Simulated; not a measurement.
# C4H8FNS: results and run times by method

C4H8FNS (SMILES CSC(N)=CCF) has 15 atoms, and is taken here as neutral and with spin multiplicity 1. A geometry optimisation at the PBE0-D4/STO-3G level (47 basis functions) needed 1.9 min, on 1 thread of an Arm Neoverse V2. Every run below took under five minutes.

Neighbour distances at the start include: C–S 1.76 to 1.82 Å, C–F 1.35 Å, C–N 1.41 Å, C–C 1.32 to 1.52 Å. Geometry optimisations, run with an electronic-structure code. Settings: STO-3G (47 functions).

| Method | Energy (hartree) | Dipole (D) | Wall time | Hardware | Notes |
| --- | --- | --- | --- | --- | --- |
| PBE-D4 | −700.97324 | 2.20 | 96 s | 1 thread, Arm Neoverse V1 | no search from other starts |
| PBE0-D4 | −701.09375 | 2.17 | 1.9 min | 1 thread, Arm Neoverse V2 |  |

No ratio is drawn from the two times, since the runs differ in hardware and settings.

The PBE0-D4 run was launched with `dft run input.yaml --threads 1 --pin off --max-ram 2048MiB --backend cpu --events-out ev --progress --plain --runs-dir out`.

Times are wall-clock times, each measured once on a shared host, where other jobs can slow it. The program was a development build of December 2026, and later builds may differ in speed. Unless noted, its times include a search for a lower state from other starts. The results hold for the settings shown, and need not be converged.
